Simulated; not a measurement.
# Timings for C8H21InO: PBE, PBE0 and more

C8H21InO has 31 atoms, and is taken here with a charge of −1 and with spin multiplicity 2. A run at the PBE0-D4/def2-TZVP level (455 basis functions) took 90 s, on 4 threads of an Arm Neoverse V1.

Neighbour distances include: In–O 2.41 Å, In–C 2.20 to 2.21 Å, C–O 1.42 Å, C–C 1.53 Å. Single points, computed with an electronic-structure code. Settings: def2-TZVP (455 functions); unrestricted; no search from other starts; core potential. Each one ran with 4 threads of an Arm Neoverse V1.
- PBE-D4 (started from an earlier run): 32 s; energy −582.40114 hartree
- revPBE-D4 (started from an earlier run): 33 s; energy −582.91321 hartree
- PBE0-D4: 90 s; energy −582.45286 hartree

No ratio to PBE-D4 is drawn for PBE0-D4, since the runs differ in settings. The highest filled level lies above zero in at least one run, where the extra charge is then held only by the finite basis.

The PBE0-D4 run was launched with `dft run in.yaml --threads 4 --pin off --events-out ev --progress --plain --max-ram 6963MiB`.

Times are wall-clock times, each measured once on a shared host, where other jobs can slow it. The program was a development build of December 2026, and later builds may differ in speed. Results belong to these settings; their convergence is not shown here.
